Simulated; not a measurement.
How long does r²SCAN take for Li2C?

The system is a crystal of composition Li2C. A run at the r²SCAN level (6 atoms, 12×12×12 k mesh) needed 73 s, on 1 thread of an Intel Xeon 6975P-C (Granite Rapids). Every run below took under five minutes.

Cell: 6 atoms, space group R-3m, edges of 5.237 Å, angles of 42.3°, 9.81 Å³ per atom. Single points with forces, stress, bands on a path, DOS, Bader charges, populations and fields on a grid, run with an electronic-structure code. Settings: a 12×12×12 k mesh; no spin polarisation. Each one ran with 1 thread of an Intel Xeon 6975P-C (Granite Rapids).

Method  Basis        Gap (eV)  Pressure (GPa)  Largest force (eV/Å)  Wall time
PBE     PAW, 420 eV  none      0.0             0.008                 55 s
r²SCAN  PAW, 500 eV  none      −0.9            0.247                 73 s

No cost ratio is given, since the runs differ in settings.

The r²SCAN run was launched with:
    dft run input.yaml --threads 1 --pin off --max-ram 2560MiB --backend cpu --events-out ev --progress --plain --runs-dir out

Times are wall-clock times, each measured once on a shared host, where other jobs can slow it. The program was a development build of December 2026, and later builds may differ in speed. The results hold for the settings shown, and need not be converged.
